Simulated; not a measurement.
How long does CCSD(T) take for ZnCl2?

ZnCl2 has 3 atoms, and is taken here as neutral and with spin multiplicity 5, which need not be its ground state. A run at the CCSD(T)/def2-TZVPP level (148 basis functions) finished in 1.9 min, on 4 threads of an Arm Neoverse V1, building on an earlier run.

No bond of normal length joins Zn, Cl and Cl, which come within 2.88 Å. Single points, run with an electronic-structure code. Settings: unrestricted; no search from other starts; started from an earlier run. Each one ran with 4 threads of an Arm Neoverse V1.

Method      Basis                       Energy (hartree)  Correlation energy (hartree)  Wall time  Notes
PBE-D4      def2-TZVP (122 functions)   −2698.91790       –                             9.5 s
revPBE-D4   def2-TZVP (122 functions)   −2699.28459       –                             10 s
r²SCAN-D4   def2-TZVP (122 functions)   −2699.48759       –                             17 s
BHLYP-D4    def2-TZVP (122 functions)   −2699.54100       –                             17 s
HSE06-D4    def2-TZVP (122 functions)   −2698.99905       –                             13 s
r²SCANh-D4  def2-TZVP (122 functions)   −2699.47268       –                             20 s
MP2         def2-TZVP (122 functions)   −2697.35299       −0.69268                      35 s       19 frozen orbitals
RPA@PBE     def2-TZVP (122 functions)   −2697.65908       −1.05900                      19 s       19 frozen orbitals
CCSD(T)     def2-TZVPP (148 functions)  −2697.46879       −0.80835                      1.9 min    19 frozen orbitals

No ratio to PBE-D4/def2-TZVP is drawn for the higher levels, because of different settings or a start from an earlier run.

The CCSD(T)/def2-TZVPP run was launched with:
    dft run in.yaml --threads 4 --pin off --events-out ev --progress --plain --max-ram 3916MiB

Each time is the wall time of a single run on a shared host, where other jobs can slow it. The program was a development build of December 2026, and later builds may differ in speed. The results hold for the settings shown, and need not be converged.
